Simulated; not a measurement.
# How long does r²SCAN take for C3H5Mg?

C3H5Mg has 9 atoms, and is taken here as neutral and with spin multiplicity 2. A run at the r²SCAN-D4/def2-SVP level (85 basis functions) finished in 2.2 s, on 2 threads of an Arm Neoverse V2.

Neighbour distances: Mg–C 2.26 to 2.62 Å, C–C 1.29 to 1.37 Å, Mg–H 1.68 to 1.98 Å, C–H 1.07 to 1.16 Å. Single points, run with an electronic-structure code. Settings: unrestricted. Hardware for each run: 2 threads of an Arm Neoverse V2.

| Method | Basis | Energy (hartree) | Wall time | Notes |
| --- | --- | --- | --- | --- |
| r²SCAN-D4 | def2-SVP (85 functions) | −317.01180 | 2.2 s | no search from other starts |
| HF | STO-3G (29 functions) | −312.05829 | 0.12 s |  |

No cost ratio is given, since the runs differ in settings. ⟨S²⟩ of the unrestricted determinant reaches 0.93, against 0.75 for a pure spin state.

The r²SCAN-D4/def2-SVP run was launched with `dft run input.yaml --threads 2 --pin off --max-ram 4350MiB --events-out events.jsonl --progress --plain --runs-dir runs`.

Times are wall-clock times, each measured once on a shared host, where other jobs can slow it. The times of the program are those of a development build of December 2026. Unless noted, its times include a search for a lower state from other starts. Results belong to these settings; their convergence is not shown here.
